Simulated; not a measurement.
C4H9Al at 2 levels of theory: results, times and hardware

C4H9Al (SMILES C1C[CH2][AlH][CH2]1) has 14 atoms, and is taken here as neutral and with spin multiplicity 3, which need not be its ground state. A run at the PBE0/def2-SVPD level (176 basis functions) finished in 15 s, on 2 threads of an Intel Xeon Platinum 8488C (Sapphire Rapids). Every run below took under a minute.

Neighbour distances: Al–C 1.97 Å, C–C 1.54 Å, Al–H 1.59 Å, C–H 1.10 to 1.11 Å. Single point, run with an electronic-structure code. Settings: def2-SVPD (176 functions); unrestricted. PBE0 took 15 s on 2 threads of an Intel Xeon Platinum 8488C (Sapphire Rapids). Result: energy −399.61298 hartree.

Another geometry was used too. Neighbour distances: Al–C 2.00 Å, C–C 1.54 to 1.55 Å, Al–H 1.54 Å, C–H 1.09 to 1.10 Å. Single point, run with an electronic-structure code. Settings: def2-SVP (119 functions); unrestricted; no search from other starts. r²SCAN-D4 took 2.9 s on 2 threads of an Intel Xeon Platinum 8488C (Sapphire Rapids). Result: energy −399.78745 hartree.

The PBE0/def2-SVPD run was launched with:
    dft run input.yaml --threads 2 --pin off --max-ram 4350MiB --events-out events.jsonl --progress --plain --runs-dir runs

Each time is the wall time of a single run on a shared host, where other jobs can slow it. The program was a development build of December 2026, and later builds may differ in speed. Unless noted, its times include a search for a lower state from other starts. The results hold for the settings shown, and need not be converged.
